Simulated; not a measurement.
# MgSi63C63: results and run times by method

The system is a supercell of composition MgSi63C63 with a charge of +2 per cell. A run at the HSE06 level (127 atoms, 1×1×1 shifted k mesh) needed 1.7 min, on one NVIDIA H100 GPU and 4 threads of an AMD EPYC 7R13 (Zen 3), building on an earlier run. Every run below took under five minutes.

Cell: 127 atoms, edges of 12.388 Å, angles of 60°, 10.58 Å³ per atom. Single points with forces, computed with an electronic-structure code. Settings: spin-polarised; total moment held. Hardware for each run: one NVIDIA H100 GPU and 4 threads of an AMD EPYC 7R13 (Zen 3).
- PBE (plane waves to 420 eV with PAW (an earlier set); 2×2×2 shifted mesh; started from an earlier run; also populations, field gradients and analysis of states): 48 s; gap 0.01 eV, largest force 0.223 eV/Å, net moment 2.00 μB
- r²SCAN (plane waves to 500 eV with PAW (an earlier set); 2×2×2 shifted mesh): 21 s; gap 0.23 eV, largest force 0.193 eV/Å, net moment 2.00 μB
- HSE06 (plane waves to 420 eV with PAW (an earlier set); 1×1×1 shifted mesh; started from an earlier run; also populations, field gradients and analysis of states): 1.7 min; largest force 0.327 eV/Å

No ratio to PBE is drawn for r²SCAN or HSE06, since the runs differ in settings. At one k point in this cell, the results of HSE06 may be off.

Times are wall-clock times, each measured once on a host shared with other jobs, which makes it rough. Other jobs may have used the GPU too. The times of the program are those of a development build of December 2026. With spin, its times can include a search for a lower state. Gaps lie between the cell's highest filled and lowest empty level on the k mesh. The results hold for the settings shown, and need not be converged.
